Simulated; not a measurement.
C7H6OS: results and run times by method

C7H6OS (SMILES C#Cc1cscc1OC) has 15 atoms, and is taken here as neutral and with spin multiplicity 1. A run at the CCSD(T)/def2-SVP level (160 basis functions) finished in 85 s, on 2 threads of an Intel Xeon Platinum 8259CL (Cascade Lake). Every run below took under five minutes.

Neighbour distances: C–S 1.72 to 1.74 Å, C–O 1.35 to 1.42 Å, C–C 1.23 to 1.45 Å, C–H 1.08 to 1.11 Å. Single points, computed with an electronic-structure code. Each run used 2 threads of an Intel Xeon Platinum 8259CL (Cascade Lake).

Method   Basis                       Energy (hartree)  Correlation energy (hartree)  Wall time  Notes
MP2      def2-TZVPP (374 functions)  −742.50984        −1.51224                      31 s       13 frozen orbitals
CCSD(T)  def2-SVP (160 functions)    −741.80093        −1.33173                      85 s       13 frozen orbitals

No ratio is drawn from the two times, since the runs differ in settings.

Another geometry was used too. Neighbour distances: C–S 1.71 to 1.72 Å, C–O 1.36 to 1.41 Å, C–C 1.20 to 1.44 Å, C–H 1.05 to 1.09 Å. Single point, run with an electronic-structure code. Settings: def2-SVP (160 functions); no search from other starts. r²SCAN-D4 took 3.9 s on 2 threads of an Intel Xeon Platinum 8259CL (Cascade Lake). Result: energy −743.06689 hartree, HOMO–LUMO gap 3.86 eV.

The CCSD(T)/def2-SVP run was launched with:
    dft run input.yaml --threads 2 --pin off --max-ram 5220MiB --events-out events.jsonl --progress --plain --runs-dir runs

Each time is the wall time of a single run on a shared host, where other jobs can slow it. The times of the program are those of a development build of December 2026. Unless noted, its times include a search for a lower state from other starts. Results belong to these settings; their convergence is not shown here.
